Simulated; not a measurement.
# Ca4IrO6: results and run times by method

The system is a periodic cell of composition Ca4IrO6. A relaxation of cell and atoms at the r²SCAN level (22 atoms, 4×4×4 k mesh) finished in 46 s, on 6 threads of an Intel Xeon 6975P-C (Granite Rapids). Every run below took under a minute.

Starting cell: 22 atoms, space group R-3c, edges of 6.520 Å, angles of 91°, 12.59 Å³ per atom. Relaxations of cell and atoms, computed with an electronic-structure code. Settings: a 4×4×4 k mesh.

| Method | Basis | Relaxed volume (Å³/atom) | Gap (eV) | Net moment (μB) | Wall time | Hardware | Notes |
| --- | --- | --- | --- | --- | --- | --- | --- |
| PBE | PAW, 420 eV | 13.02 | none | 2.00 | 24 s | 8 threads, AMD EPYC 9R45 (Zen 5) | spin-polarised; also populations |
| r²SCAN | PAW (an earlier set), 500 eV | 12.69 | none | – | 46 s | 6 threads, Intel Xeon 6975P-C (Granite Rapids) | no spin polarisation |

No cost ratio is given, since the runs differ in hardware and settings.

The r²SCAN run was launched with `dft run input.yaml --threads 6 --pin off --max-ram 14336MiB --backend cpu --events-out ev --progress --plain --runs-dir out`.

Times are wall-clock times, each measured once on a host shared with other jobs, which makes it rough. The times of the program are those of a development build of December 2026. With spin, its times can include a search for a lower state. The results hold for the settings shown, and need not be converged.
